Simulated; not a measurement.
GaH3Cl2: results and run times by method

GaH3Cl2 has 6 atoms, and is taken here as neutral and with spin multiplicity 1. A geometry optimisation at the B3LYP/def2-SVP level (83 basis functions) took 14 s, on 2 threads of an Arm Neoverse V1.

Neighbour distances at the start: Ga–Cl 2.15 to 2.22 Å, Ga–H 1.55 Å, H–H 0.72 Å. No bond of normal length joins GaHCl2 and H2, which come within 2.53 Å. Geometry optimisation, computed with an electronic-structure code. Settings: def2-SVP (83 functions). B3LYP took 14 s on 2 threads of an Arm Neoverse V1. Result: energy −2846.67531 hartree, dipole 1.73 D.

Neighbour distances at the start: Ga–Cl 2.17 to 2.22 Å, Ga–H 1.56 Å, H–H 0.72 Å. No bond of normal length joins GaHCl2 and H2, which come within 2.50 Å. Geometry optimisation, run with an electronic-structure code. Settings: def2-SVP (83 functions). BLYP-D4 took 8.6 s on 2 threads of an Arm Neoverse V2. Result: energy −2846.65022 hartree, dipole 1.67 D.

The B3LYP run was launched with:
    dft run input.yaml --threads 2 --pin off --max-ram 3072MiB --backend cpu --events-out ev --progress --plain --runs-dir out

Each time is the wall time of a single run on a shared host, where other jobs can slow it. The times of the program are those of a development build of December 2026. Unless noted, its times include a search for a lower state from other starts. Results belong to these settings; their convergence is not shown here.
